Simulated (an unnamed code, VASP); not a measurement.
# What HSE06 cost for Mg9Zn7S16

The system is a periodic cell of composition Mg9Zn7S16. A run at the HSE06 level (64 atoms, 1×1×1 k mesh) took 5.3 min in the unnamed code, on 7 threads of an Arm Neoverse V2.

Cell: 64 atoms, space group P1, edges of 11.043 Å, angles of 90°, 21.04 Å³ per atom. Single point with forces, populations and analysis of states, run with the unnamed code. Settings: plane waves to 420 eV with PAW; a 1×1×1 k mesh; no spin polarisation. HSE06 took 5.3 min on 7 threads of an Arm Neoverse V2. Result: gap 3.96 eV, largest force 0.242 eV/Å.

The cell is the same as above. Single point with forces and stress, run with VASP 6.6.1. Settings: plane waves to 520 eV with PAW (Mg, S, Zn); a 1×1×1 shifted k mesh; no spin polarisation; symmetry off. PBEsol result: gap 3.42 eV, pressure 0.0 GPa, largest force 0.032 eV/Å.

Times are wall-clock times, each measured once on a shared host, where other jobs can slow it. The unnamed code was a development build of December 2026, and later builds may differ in speed. Gaps are read on the k mesh, which can miss the band edges. The results hold for the settings shown, and need not be converged.
